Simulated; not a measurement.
# Timings for C3H3AlF2O2: BLYP, CCSD(T) and more

C3H3AlF2O2 (SMILES [F][Al-]1([F])[O]C=CC=[O+]1) has 11 atoms, and is taken here as neutral and with spin multiplicity 1. A run at the CCSD(T)/def2-SVP level (131 basis functions) finished in 20 s, on 4 threads of an Arm Neoverse V2.

Neighbour distances include: Al–F 1.65 Å, Al–O 1.81 Å, C–O 1.27 Å, C–C 1.39 Å. Single points, computed with an electronic-structure code. Each one ran with 4 threads of an Arm Neoverse V2.

| Method | Basis | Energy (hartree) | Correlation energy (hartree) | HOMO–LUMO gap (eV) | Dipole (D) | Wall time | Notes |
| --- | --- | --- | --- | --- | --- | --- | --- |
| BLYP-D4 | def2-TZVPP (301 functions) | −709.10058 | – | 3.44 | – | 3.0 s |  |
| revPBE-D4 | def2-TZVPP (301 functions) | −708.96583 | – | 3.47 | – | 3.0 s |  |
| B97M-V | def2-TZVPP (301 functions) | −708.98016 | – | 3.89 | – | 14 s |  |
| r²SCAN-D4 | def2-TZVPP (301 functions) | −708.91049 | – | 3.80 | 5.99 | 6.5 s | also forces |
| HSE06-D4 | def2-TZVPP (301 functions) | −708.52346 | – | 4.68 | – | 4.8 s |  |
| PBE0-D4 | def2-TZVPP (301 functions) | −708.55084 | – | 5.46 | – | 4.0 s |  |
| r²SCAN0-D4 | def2-TZVPP (301 functions) | −708.83882 | – | 5.70 | – | 7.5 s |  |
| PBE-QIDH | def2-TZVPP (301 functions) | −708.39433 | – | – | – | 9.0 s | 12 frozen orbitals |
| MP2 | def2-TZVPP (301 functions) | −707.83437 | −1.48967 | – | – | 5.5 s | 12 frozen orbitals |
| RPA@PBE | def2-TZVPP (301 functions) | −708.52826 | −2.28263 | – | – | 8.5 s | 12 frozen orbitals |
| CCSD(T) | def2-SVP (131 functions) | −706.91430 | −1.22673 | – | – | 20 s | 12 frozen orbitals |

On like hardware and at like settings, PBE-QIDH/def2-TZVPP took about 3.0 times as long as BLYP-D4/def2-TZVPP, MP2/def2-TZVPP about 1.9 times and RPA@PBE/def2-TZVPP about 2.9 times. No ratio to BLYP-D4/def2-TZVPP is drawn for r²SCAN-D4/def2-TZVPP or CCSD(T)/def2-SVP, since the runs differ in settings.

The CCSD(T)/def2-SVP run was launched with `dft run in.yaml --threads 4 --pin off --events-out ev --progress --plain --max-ram 11315MiB`.

Times are wall-clock times, each measured once on a host shared with other jobs, which makes it rough. The times of the program are those of a development build of December 2026. Unless noted, its times include a search for a lower state from other starts. The results hold for the settings shown, and need not be converged.
